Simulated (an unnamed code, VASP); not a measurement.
# KPbPS4: results and run times by method

The system is a periodic cell of composition KPbPS4. A run at the r²SCAN level (28 atoms, 2×4×5 k mesh) took 71 s in the unnamed code, on 4 threads of an Intel Xeon 6975P-C (Granite Rapids).

Cell: 28 atoms, space group Pnma, edges of 17.045, 6.660 and 6.473 Å, angles of 90°, 26.24 Å³ per atom. Single points with forces, stress, populations, fields on a grid and field gradients, run with the unnamed code. Settings: a 2×4×5 k mesh; no spin polarisation. Hardware for each run: 4 threads of an Intel Xeon 6975P-C (Granite Rapids).
- PBEsol (plane waves to 420 eV with PAW): 45 s; gap 2.31 eV, pressure −1.2 GPa, largest force 0.166 eV/Å
- r²SCAN (plane waves to 500 eV with PAW): 71 s; gap 2.75 eV, pressure −0.4 GPa, largest force 0.264 eV/Å

No cost ratio is given, since the runs differ in settings.

The cell is the same as above. Single point with forces, stress and field gradients, computed with VASP 6.6.1. Settings: plane waves to 440 eV with PAW (K_sv, P, Pb_d, S); a 2×4×5 k mesh; no spin polarisation; r²SCAN on one NVIDIA H100 GPU and 4 MPI ranks on an AMD EPYC 7R13 (Zen 3). Result: gap 2.76 eV, pressure −0.7 GPa, largest force 0.362 eV/Å.

The r²SCAN (unnamed code) run was launched with `dft run input.yaml --threads 4 --pin off --max-ram 8192MiB --backend cpu --events-out ev --progress --plain --runs-dir out`.

Times are wall-clock times, each measured once on a shared host, where other jobs can slow it. The times of the unnamed code are those of a development build of December 2026. Gaps are read on the k mesh, which can miss the band edges. Results belong to these settings; their convergence is not shown here.
